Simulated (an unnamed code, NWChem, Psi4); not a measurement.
# BH2SCl: results and run times by method

BH2SCl (SMILES SBCl) has 5 atoms, and is taken here as neutral and with spin multiplicity 1. A run at the CCSD(T)/def2-SVPD level (90 basis functions) finished in 13 s in the unnamed code, on 1 thread of an Arm Neoverse V2.

Neighbour distances: B–Cl 1.75 Å, B–S 1.78 Å, S–H 1.34 Å, B–H 1.19 Å. Single points, computed with the unnamed code.

| Method | Basis | Energy (hartree) | Correlation energy (hartree) | HOMO–LUMO gap (eV) | Wall time | Hardware | Notes |
| --- | --- | --- | --- | --- | --- | --- | --- |
| PBE | def2-SVPD (90 functions) | −883.82567 | – | 4.90 | 4.8 s | 1 thread, Arm Neoverse V2 |  |
| SVWN5 | def2-SVPD (90 functions) | −881.08361 | – | 4.81 | 3.3 s | 1 thread, Arm Neoverse V2 |  |
| r²SCAN | def2-SVPD (90 functions) | −884.15784 | – | 5.50 | 11 s | 1 thread, Arm Neoverse V2 |  |
| HF | def2-SVPD (90 functions) | −882.66888 | – | 12.83 | 2.1 s | 1 thread, Arm Neoverse V2 |  |
| B3LYP | def2-SVPD (90 functions) | −884.26700 | – | 6.56 | 6.3 s | 1 thread, Arm Neoverse V2 |  |
| HSE06 | def2-SVPD (90 functions) | −883.88762 | – | 6.22 | 6.9 s | 1 thread, Arm Neoverse V2 |  |
| PBE0 | def2-SVPD (90 functions) | −883.90474 | – | 7.00 | 6.3 s | 1 thread, Arm Neoverse V2 |  |
| PBE-QIDH | def2-SVPD (90 functions) | −883.69864 | – | – | 8.7 s | 1 thread, Arm Neoverse V2 | 11 frozen orbitals |
| MP2 | def2-SVPD (90 functions) | −883.04343 | −0.37454 | – | 2.5 s | 1 thread, Arm Neoverse V2 | 11 frozen orbitals |
| RPA@PBE | def2-SVPD (90 functions) | −883.27490 | −0.63299 | – | 8.1 s | 1 thread, Arm Neoverse V2 | 11 frozen orbitals |
| CCSD(T) | def2-SVPD (90 functions) | −883.09418 | −0.42530 | – | 13 s | 1 thread, Arm Neoverse V2 | 11 frozen orbitals |
| CCSDT | STO-3G (25 functions) | −873.45652 | −0.10052 | – | 0.48 s | 1 thread, Arm Neoverse V1 | 11 frozen orbitals |
| CCSDT(Q) | STO-3G (25 functions) | −873.45642 | −0.10041 | – | 0.54 s | 1 thread, Arm Neoverse V1 | 11 frozen orbitals |
| CCSDTQ | STO-3G (25 functions) | −873.45637 | −0.10037 | – | 8.7 s | 1 thread, Arm Neoverse V1 | 11 frozen orbitals |
| full CI | STO-3G (25 functions) | −873.45636 | – | – | 20 s | 1 thread, Arm Neoverse V1 | 11 frozen orbitals |

On like hardware and at like settings, PBE-QIDH/def2-SVPD took about 1.8 times as long as PBE/def2-SVPD, MP2/def2-SVPD about 0.51 times and RPA@PBE/def2-SVPD about 1.7 times. A ratio under one can come from fewer iterations or a quieter host. No ratio to PBE/def2-SVPD is drawn for some of the others, since the runs differ in hardware or settings. MP2/def2-SVPD gives 88 % of the correlation energy of CCSD(T)/def2-SVPD.

The geometry is the same as above. Single points, computed with NWChem 7.3.0.

| Method | Basis | Energy (hartree) | Correlation energy (hartree) | Dipole (D) | Hardware | Notes |
| --- | --- | --- | --- | --- | --- | --- |
| PBE-D3(BJ) | jun-cc-pV(D+d)Z (82 functions) | −884.11912 | – | 1.63 | 1 thread, Intel Xeon Platinum 8375C (Ice Lake) |  |
| r²SCAN-D3(BJ) | 6-31+G* (66 functions) | −884.39052 | – | 1.81 | 1 thread, Intel Xeon Platinum 8488C (Sapphire Rapids) |  |
| B3LYP | 6-311+G** (94 functions) | −884.57091 | – | 1.75 | 1 thread, Intel Xeon 6975P-C (Granite Rapids) | also forces |
| MP2 | 6-31G** (60 functions) | −883.24518 | −0.33822 | – | 1 thread, Intel Xeon 6975P-C (Granite Rapids) | 11 frozen orbitals; also forces |
| CCSD(T) | 3-21G (39 functions) | −878.79344 | −0.18798 | – | 1 thread, Intel Xeon Platinum 8488C (Sapphire Rapids) | 11 frozen orbitals |

No ratio to PBE-D3(BJ)/jun-cc-pV(D+d)Z is drawn for the higher levels, since the runs differ in hardware and settings.

The geometry is the same as above. Single points, run with Psi4 1.11.

| Method | Basis | Energy (hartree) | Correlation energy (hartree) | HOMO–LUMO gap (eV) | Dipole (D) | Hardware | Notes |
| --- | --- | --- | --- | --- | --- | --- | --- |
| BP86 | 3ZaPa-NR (171 functions) | −884.64107 | – | 4.88 | 1.45 | 1 thread, Intel Xeon 6975P-C (Granite Rapids) | density fitting |
| HF | def2-SVP (60 functions) | −882.65727 | – | 13.57 | 1.79 | 1 thread, Intel Xeon 6975P-C (Granite Rapids) |  |
| PBE0 | def2-SVP (60 functions) | −883.89270 | – | 7.15 | 1.59 | 1 thread, Intel Xeon 6975P-C (Granite Rapids) | also forces |
| MP2 | 6-31G** (60 functions) | −883.24518 | −0.33822 | – | – | 1 thread, Intel Xeon 6975P-C (Granite Rapids) | 11 frozen orbitals |
| CCSD(T) | def2-SVPD (90 functions) | −883.09418 | −0.42530 | – | – | 1 thread, AMD EPYC 7R43 (Zen 3) | 11 frozen orbitals |

No ratio to BP86/3ZaPa-NR is drawn for PBE0/def2-SVP, MP2/6-31G** or CCSD(T)/def2-SVPD, since the runs differ in hardware or settings.

The CCSD(T)/def2-SVPD (unnamed code) run was launched with `dft run input.yaml --threads 1 --pin off --max-ram 2610MiB --events-out events.jsonl --progress --plain --runs-dir runs`.

Times are wall-clock times, each measured once on a host shared with other jobs, which makes it rough. The unnamed code was a development build of December 2026, and later builds may differ in speed. Unless noted, its times include a search for a lower state from other starts. Results belong to these settings; their convergence is not shown here.
